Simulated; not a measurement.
# C3H5BrF at 2 levels of theory: results, times and hardware

C3H5BrF (SMILES Br.C=C[CH+]F) has 10 atoms, and is taken here with a charge of +1 and with spin multiplicity 1. A run at the r²SCAN-D4/def2-SVP level (113 basis functions) finished in 1.5 s, on 2 threads of an Intel Xeon 6975P-C (Granite Rapids). Every run below took under ten seconds.

Neighbour distances: C–F 1.29 Å, C–C 1.36 to 1.40 Å, Br–H 1.41 Å, C–H 1.08 to 1.09 Å. No bond of normal length joins C3H4F and HBr, which come within 2.47 Å. Single points, run with an electronic-structure code. Each run used 2 threads of an Intel Xeon 6975P-C (Granite Rapids).
- r²SCAN-D4 (def2-SVP, 113 functions; no search from other starts): 1.5 s; energy −2790.37937 hartree
- HF (STO-3G, 43 functions): 0.16 s; energy −2757.52434 hartree

No ratio is drawn from the two times, since the runs differ in settings.

The r²SCAN-D4/def2-SVP run was launched with `dft run input.yaml --threads 2 --pin off --max-ram 4350MiB --events-out events.jsonl --progress --plain --runs-dir runs`.

Times are wall-clock times, each measured once on a shared host, where other jobs can slow it. The program was a development build of December 2026, and later builds may differ in speed. Unless noted, its times include a search for a lower state from other starts. Results belong to these settings; their convergence is not shown here.
